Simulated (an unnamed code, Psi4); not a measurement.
PO3 at 13 levels of theory: results, times and hardware

PO3 has 4 atoms, and is taken here as neutral and with spin multiplicity 2.

Neighbour distances: P–O 1.48 Å. Single points, computed with the unnamed code. Settings: STO-3G (24 functions); unrestricted. Each run used 1 thread of an Arm Neoverse V1.

Method    Energy (hartree)  Correlation energy (hartree)  Wall time  Notes
PBE       −559.44118        –                             3.6 s
SVWN5     −556.93057        –                             1.9 s
r²SCAN    −559.73959        –                             9.6 s
HF        −558.24816        –                             1.7 s
B3LYP     −559.77858        –                             3.9 s
HSE06     −559.45183        –                             6.0 s
ωB97M-V   −559.82342        –                             92 s
B2PLYP    −559.35132        –                             9.6 s      8 frozen orbitals
MP2       −558.35258        −0.10442                      1.7 s      8 frozen orbitals
RPA@PBE   −558.53192        −0.47279                      5.1 s      8 frozen orbitals
CCSD(T)   −558.41713        −0.16897                      2.2 s      8 frozen orbitals
CCSDT     −558.42221        −0.17405                      9.0 s      8 frozen orbitals
CCSDT(Q)  −558.42326        −0.17510                      11 s       8 frozen orbitals

No ratio to PBE is drawn for the higher levels, because of different settings or searches for a lower state. ⟨S²⟩ of the unrestricted determinant reaches 1.49, against 0.75 for a pure spin state. CCSDT(Q) lies 6.13 millihartree below CCSD(T). The T1 diagnostic reaches 0.065, so coupled cluster is less dependable here than usual.

The geometry is the same as above. Single points with forces, computed with Psi4 1.11. Settings: def2-SVPD (93 functions); unrestricted. Hardware for each run: 1 thread of an Intel Xeon Platinum 8375C (Ice Lake).

Method  Energy (hartree)
SVWN5   −563.91022
r²SCAN  −566.60186
B3LYP   −566.73701

No ratio to SVWN5 is drawn for r²SCAN or B3LYP, because of different settings or possibly different loads on the hosts.

The B3LYP/def2-SVPD run was launched with:
    psi4 --qcschema job.json -n 1 --memory 1600MB

Times are wall-clock times, each measured once on a host shared with other jobs, which makes it rough. The times of the unnamed code are those of a development build of December 2026. Unless noted, its times include a search for a lower state from other starts. The results hold for the settings shown, and need not be converged.
